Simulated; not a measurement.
# Timings for CH4BFN: HF and r²SCAN

CH4BFN (SMILES BF.C#[NH+]) has 8 atoms, and is taken here with a charge of +1 and with spin multiplicity 1. A run at the r²SCAN-D4/def2-SVP level (76 basis functions) took 0.68 s, on 1 thread of an Intel Xeon 6975P-C (Granite Rapids). Every run below took under ten seconds.

Neighbour distances include: B–F 1.34 Å, C–N 1.13 Å, N–H 1.05 Å, C–H 1.07 Å. No bond of normal length joins CH2N and BH2F, which come within 1.56 Å. Single points, computed with an electronic-structure code. Each run used 1 thread of an Intel Xeon 6975P-C (Granite Rapids).

| Method | Basis | Energy (hartree) | HOMO–LUMO gap (eV) | Wall time | Notes |
| --- | --- | --- | --- | --- | --- |
| r²SCAN-D4 | def2-SVP (76 functions) | −219.35553 | 3.99 | 0.68 s | no search from other starts |
| HF | STO-3G (24 functions) | −215.63351 | – | 0.10 s |  |

No cost ratio is given, since the runs differ in settings.

The r²SCAN-D4/def2-SVP run was launched with `dft run input.yaml --threads 1 --pin off --max-ram 2610MiB --events-out events.jsonl --progress --plain --runs-dir runs`.

Each time is the wall time of a single run on a shared host, where other jobs can slow it. The times of the program are those of a development build of December 2026. Unless noted, its times include a search for a lower state from other starts. Results belong to these settings; their convergence is not shown here.
